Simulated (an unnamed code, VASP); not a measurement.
# How long does HSE06 take for AgSn32C32?

The system is a supercell of composition AgSn32C32 with a charge of +1 per cell. A run at the HSE06 level (65 atoms, 1×1×1 shifted k mesh) finished in 20 s in the unnamed code, on one NVIDIA GB200 GPU and 8 threads of an Arm Neoverse V2.

Cell: 65 atoms, edges of 10.068 Å, angles of 90°, 15.70 Å³ per atom. Single point with forces, populations and analysis of states, run with the unnamed code. Settings: plane waves to 420 eV with PAW; a 1×1×1 shifted k mesh; no spin polarisation; symmetry off. HSE06 took 20 s on one NVIDIA GB200 GPU and 8 threads of an Arm Neoverse V2. Result: gap 2.77 eV, largest force 0.050 eV/Å.

The cell is the same as above. Single point with forces, stress and fields on a grid, computed with VASP 6.6.1. Settings: plane waves to 520 eV with PAW (Ag, C, Sn_d); a 1×1×1 shifted k mesh; no spin polarisation; symmetry off. PBEsol result: largest force 0.046 eV/Å.

The HSE06 run was launched with `dft run in.yaml --threads 8 --pin off --max-ram 118750MiB --runs-dir r --events-out ev --progress --plain --backend cuda --devices 0, --max-vram 170GiB`.

Each time is the wall time of a single run on a shared host, where other jobs can slow it. Other jobs may have used the GPU too. The times of the unnamed code are those of a development build of December 2026. Gaps lie between the cell's highest filled and lowest empty level on the k mesh. Results belong to these settings; their convergence is not shown here.
